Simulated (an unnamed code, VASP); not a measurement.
# How long does r²SCAN take for MgSe2?

The system is a crystal of composition MgSe2. A run at the r²SCAN level (6 atoms, 6×4×8 k mesh) needed 43 s in the unnamed code, on 1 thread of an Intel Xeon at 2.7 GHz.

Cell: 6 atoms, space group Pnnm, edges of 5.271, 6.531 and 4.143 Å, angles of 90°, 23.77 Å³ per atom. Single points with forces and stress, run with the unnamed code. Settings: a 6×4×8 k mesh; no spin polarisation. Each run used 1 thread of an Intel Xeon at 2.7 GHz.

| Method | Basis | Gap (eV) | Pressure (GPa) | Largest force (eV/Å) | Wall time | Notes |
| --- | --- | --- | --- | --- | --- | --- |
| PBE | PAW, 420 eV | 1.05 | 0.0 | 0.005 | 3.1 min | also bands on a path, DOS, Bader charges, populations and fields on a grid |
| r²SCAN | PAW, 500 eV | 1.49 | −1.3 | 0.208 | 43 s |  |

No cost ratio is given, since the runs differ in settings.

Starting cell: 6 atoms, space group Pnnm, edges of 5.205, 6.444 and 4.079 Å, angles of 90°, 22.81 Å³ per atom. Relaxation of cell and atoms, run with VASP 6.6.1. Settings: plane waves to 660 eV with PAW (Mg, Se); a 4×4×6 k mesh; no spin polarisation; r²SCAN+rVV10 with 1 MPI rank on an AMD EPYC (Zen 4). Result: relaxed volume 22.85 Å³/atom, gap 1.56 eV.

The r²SCAN run was launched with `dft run input.yaml --threads 1 --pin off --max-ram 2560MiB --backend cpu --events-out ev --progress --plain --runs-dir out`.

Times are wall-clock times, each measured once on a host shared with other jobs, which makes it rough. The unnamed code was a development build of December 2026, and later builds may differ in speed. Gaps are read on the k mesh, which can miss the band edges. Results belong to these settings; their convergence is not shown here.
